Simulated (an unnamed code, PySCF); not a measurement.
# What MP2 cost for Si2H5O2F

Si2H5O2F has 10 atoms, and is taken here as neutral and with spin multiplicity 1. A run at the MP2/def2-SVP level (103 basis functions) needed 16 s in PySCF, on 1 thread of an Intel Xeon Platinum 8259CL (Cascade Lake).

Neighbour distances at the start include: Si–Si 2.22 Å, Si–F 1.59 Å, Si–O 1.68 Å, Si–H 1.46 Å. Geometry optimisation, computed with the unnamed code. Settings: STO-3G (38 functions), CAM-B3LYP. Result: energy −821.91992 hartree, dipole 1.32 D.

Another geometry was used too. Neighbour distances include: Si–Si 2.33 Å, Si–F 1.60 Å, Si–O 1.62 to 1.64 Å, Si–H 1.49 Å. Single point, computed with PySCF 2.14.0. Settings: def2-SVP (103 functions). MP2 (13 frozen orbitals) took 16 s on 1 thread of an Intel Xeon Platinum 8259CL (Cascade Lake). Result: energy −830.46289 hartree, correlation energy −0.74863 hartree.

The MP2/def2-SVP run was launched with `OMP_NUM_THREADS=1 python calc.py`.

Times are wall-clock times, each measured once on a shared host, where other jobs can slow it. Results belong to these settings; their convergence is not shown here.
